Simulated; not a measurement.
# Timings for CAuBO: r²SCAN and CCSD(T)

CAuBO (SMILES O=[B-]=[C+][Au]) has 4 atoms, and is taken here as neutral and with spin multiplicity 1. A run at the CCSD(T)/def2-TZVPP level (149 basis functions) took 2.6 min, on 1 thread of an Intel Xeon at 2.5 GHz (Skylake/Cascade Lake). Every run below took under five minutes.

Neighbour distances: Au–C 1.94 Å, B–O 1.23 Å, B–C 1.55 Å. Single point, run with an electronic-structure code. Settings: def2-TZVPP (149 functions); core potential. CCSD(T) (3 frozen orbitals) took 2.6 min on 1 thread of an Intel Xeon at 2.5 GHz (Skylake/Cascade Lake). Result: energy −273.25380 hartree, correlation energy −1.09194 hartree.

Another geometry was used too. Neighbour distances: Au–C 1.94 Å, B–O 1.20 Å, B–C 1.51 Å. Single point, run with an electronic-structure code. Settings: def2-SVP (74 functions); no search from other starts; core potential. r²SCAN-D4 took 3.3 s on 1 thread of an Intel Xeon at 2.5 GHz (Skylake/Cascade Lake). Result: energy −273.69367 hartree.

The CCSD(T)/def2-TZVPP run was launched with `dft run input.yaml --threads 1 --pin off --max-ram 2610MiB --events-out events.jsonl --progress --plain --runs-dir runs`.

Each time is the wall time of a single run on a shared host, where other jobs can slow it. The program was a development build of December 2026, and later builds may differ in speed. Unless noted, its times include a search for a lower state from other starts. The results hold for the settings shown, and need not be converged.
